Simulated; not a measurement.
# What r²SCAN and PBE0 cost for C7H6FN

C7H6FN (SMILES N=Cc1ccccc1F) has 15 atoms, and is taken here as neutral and with spin multiplicity 3, which need not be its ground state. A run at the PBE0/def2-SVPD level (231 basis functions) needed 42 s, on 4 threads of an Arm Neoverse V1.

Neighbour distances include: C–F 1.34 Å, C–N 1.28 Å, C–C 1.39 to 1.48 Å, N–H 1.02 Å. Single point, computed with an electronic-structure code. Settings: def2-SVPD (231 functions); unrestricted. PBE0 took 42 s on 4 threads of an Arm Neoverse V1. Result: energy −424.03854 hartree.

Another geometry was used too. Neighbour distances include: C–F 1.35 Å, C–N 1.26 Å, C–C 1.38 to 1.46 Å, N–H 1.02 Å. Single point, computed with an electronic-structure code. Settings: def2-SVP (156 functions); unrestricted; no search from other starts. r²SCAN-D4 took 13 s on 4 threads of an Arm Neoverse V1. Result: energy −424.26253 hartree.

The PBE0/def2-SVPD run was launched with `dft run input.yaml --threads 4 --pin off --max-ram 7830MiB --events-out events.jsonl --progress --plain --runs-dir runs`.

Times are wall-clock times, each measured once on a host shared with other jobs, which makes it rough. The times of the program are those of a development build of December 2026. Unless noted, its times include a search for a lower state from other starts. Results belong to these settings; their convergence is not shown here.
